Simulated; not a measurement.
# What BLYP and PBE0 cost for C2H6O2SW

C2H6O2SW has 12 atoms, and is taken here with a charge of −1 and with spin multiplicity 2. A run at the PBE0/def2-SVPD level (196 basis functions) took 12 s, on 2 threads of an Arm Neoverse V2. Every run below took under ten minutes.

Neighbour distances include: W–S 2.14 Å, W–O 1.70 to 1.85 Å, W–C 2.10 Å, C–O 1.40 Å. Single point, run with an electronic-structure code. Settings: def2-SVPD (196 functions); unrestricted; no search from other starts; core potential. PBE0 took 12 s on 2 threads of an Arm Neoverse V2. Result: energy −695.02916 hartree.

Another geometry was used too. Neighbour distances include: W–S 2.14 Å, W–O 1.70 to 1.85 Å, W–C 2.11 Å, C–O 1.41 Å. Single point, computed with an electronic-structure code. Settings: ANO-RCC-VTZP (342 functions); restricted open-shell. BLYP took 7.5 min on 4 threads of an Arm Neoverse V1. Result: energy −16776.40646 hartree.

The PBE0/def2-SVPD run was launched with `dft run input.yaml --threads 2 --pin off --max-ram 6090MiB --events-out events.jsonl --progress --plain --runs-dir runs`.

Each time is the wall time of a single run on a host shared with other jobs, which makes it rough. The times of the program are those of a development build of December 2026. Unless noted, its times include a search for a lower state from other starts. Results belong to these settings; their convergence is not shown here.
